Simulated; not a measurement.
# C3H4BF: results and run times by method

C3H4BF has 9 atoms, and is taken here as neutral and with spin multiplicity 1. A run at the CCSD(T)/def2-TZVPP level (211 basis functions) finished in 84 s, on 2 threads of an Arm Neoverse V2. Every run below took under five minutes.

Neighbour distances include: C–F 1.32 Å, C–C 1.36 to 1.51 Å, B–C 1.50 to 1.88 Å, C–H 1.09 Å. Single points, run with an electronic-structure code. Each run used 2 threads of an Arm Neoverse V2.

| Method | Basis | Energy (hartree) | Correlation energy (hartree) | HOMO–LUMO gap (eV) | Dipole (D) | Wall time | Notes |
| --- | --- | --- | --- | --- | --- | --- | --- |
| BLYP-D4 | def2-TZVPP (211 functions) | −241.38236 | – | 5.05 | – | 2.1 s |  |
| revPBE-D4 | def2-TZVPP (211 functions) | −241.39287 | – | 5.11 | – | 2.0 s |  |
| B97M-V | def2-TZVPP (211 functions) | −241.42688 | – | 5.63 | – | 9.5 s |  |
| r²SCAN-D4 | def2-TZVPP (211 functions) | −241.31546 | – | 5.55 | 1.46 | 4.7 s | also forces |
| CAM-B3LYP-D4 | def2-TZVPP (211 functions) | −241.34001 | – | 9.68 | – | 2.9 s |  |
| HSE06-D4 | def2-TZVPP (211 functions) | −241.16425 | – | 6.49 | – | 2.6 s |  |
| PBE0-D4 | def2-TZVPP (211 functions) | −241.17720 | – | 7.27 | – | 2.4 s |  |
| PBE-QIDH | def2-TZVPP (211 functions) | −241.13352 | – | – | – | 5.5 s | 5 frozen orbitals |
| MP2 | def2-QZVPP (405 functions) | −240.97076 | −0.88183 | – | – | 18 s | 5 frozen orbitals |
| RPA@PBE | def2-TZVPP (211 functions) | −241.34327 | −1.31563 | – | – | 5.0 s | 5 frozen orbitals |
| CCSD(T) | def2-TZVPP (211 functions) | −240.96260 | −0.88412 | – | – | 84 s | 5 frozen orbitals |

At the same numerical settings on the same kind of machine, PBE-QIDH/def2-TZVPP took about 2.6 times as long as BLYP-D4/def2-TZVPP, RPA@PBE/def2-TZVPP about 2.3 times and CCSD(T)/def2-TZVPP about 39 times. No ratio to BLYP-D4/def2-TZVPP is drawn for r²SCAN-D4/def2-TZVPP or MP2/def2-QZVPP, since the runs differ in settings.

The CCSD(T)/def2-TZVPP run was launched with `dft run in.yaml --threads 2 --pin off --events-out ev --progress --plain --max-ram 4352MiB`.

Times are wall-clock times, each measured once on a host shared with other jobs, which makes it rough. The times of the program are those of a development build of December 2026. Unless noted, its times include a search for a lower state from other starts. The results hold for the settings shown, and need not be converged.
